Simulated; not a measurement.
# What PBEsol and HSE06 cost for ZrZn15Si16P32

The system is a supercell of composition ZrZn15Si16P32. A run at the HSE06 level (64 atoms, 1×1×1 shifted k mesh) needed 18 s, on one NVIDIA GB200 GPU and 8 threads of an Arm Neoverse V2. Every run below took under a minute.

Cell: 64 atoms, edges of 10.705, 10.705 and 10.445 Å, angles of 90°, 18.70 Å³ per atom. Single point with forces, populations and analysis of states, computed with an electronic-structure code. Settings: plane waves to 420 eV with PAW; a 1×1×1 shifted k mesh; no spin polarisation; symmetry off. HSE06 took 18 s on one NVIDIA GB200 GPU and 8 threads of an Arm Neoverse V2. Result: gap 0.76 eV, largest force 0.363 eV/Å.

Starting cell: 64 atoms, edges of 10.705, 10.705 and 10.445 Å, angles of 90°, 18.70 Å³ per atom. Its atoms' positions may differ from those above. Relaxation of the atoms, computed with an electronic-structure code. Further output: populations. Settings: plane waves to 420 eV with PAW; a 1×1×1 shifted k mesh; no spin polarisation; symmetry off. PBEsol took 5.0 s on one NVIDIA GB200 GPU and 8 threads of an Arm Neoverse V2. Result: gap 0.21 eV.

The HSE06 run was launched with `dft run in.yaml --threads 8 --pin off --max-ram 118750MiB --runs-dir r --events-out ev --progress --plain --backend cuda --devices 0, --max-vram 170GiB`.

Times are wall-clock times, each measured once on a host shared with other jobs, which makes it rough. Other jobs may have used the GPU too. The times of the program are those of a development build of December 2026. Gaps lie between the cell's highest filled and lowest empty level on the k mesh. Results belong to these settings; their convergence is not shown here.
